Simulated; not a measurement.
# The cost of calculations on Hf31GaO64

The system is a supercell of composition Hf31GaO64. A run at the HSE06 level (96 atoms, 1×1×1 shifted k mesh) took 2.0 min, on one NVIDIA GB200 GPU and 8 threads of an Arm Neoverse V2. Every run below took under five minutes.

Cell: 96 atoms, edges of 10.589, 11.438 and 10.203 Å, angles of 90°, 90° and 62.4°, 11.41 Å³ per atom. Single points with forces, run with an electronic-structure code. Settings: a 1×1×1 k mesh; spin-polarised; total moment held. Each one ran with one NVIDIA H100 GPU and 4 threads of an AMD EPYC 7R13 (Zen 3).

| Method | Basis | Gap (eV) | Largest force (eV/Å) | Net moment (μB) | Wall time | Notes |
| --- | --- | --- | --- | --- | --- | --- |
| PBE | PAW (an earlier set), 420 eV | 0.06 | 0.027 | 1.00 | 6.8 s | started from an earlier run |
| r²SCAN | PAW (an earlier set), 500 eV | 0.07 | 0.208 | 1.00 | 11 s |  |

No cost ratio is given, since the runs differ in settings.

Another structure of this composition: 96 atoms, edges of 10.192, 10.353 and 10.541 Å, angles of 90°, 99.6° and 90°, 11.42 Å³ per atom. Single point with forces, populations and analysis of states, computed with an electronic-structure code. Settings: plane waves to 420 eV with PAW; a 1×1×1 shifted k mesh; spin-polarised; symmetry off. HSE06 took 2.0 min on one NVIDIA GB200 GPU and 8 threads of an Arm Neoverse V2. Result: gap 0.34 eV, largest force 0.803 eV/Å, net moment 1.00 μB.

At one k point in this cell, the results of HSE06 may be off. The forces show that the atoms are well away from equilibrium.

The HSE06 run was launched with `dft run in.yaml --threads 8 --pin off --max-ram 118750MiB --runs-dir r --events-out ev --progress --plain --backend cuda --devices 0, --max-vram 170GiB`.

Times are wall-clock times, each measured once on a shared host, where other jobs can slow it. Other jobs may have used the GPU too. The program was a development build of December 2026, and later builds may differ in speed. With spin, its times can include a search for a lower state. Gaps lie between the cell's highest filled and lowest empty level on the k mesh. Results belong to these settings; their convergence is not shown here.
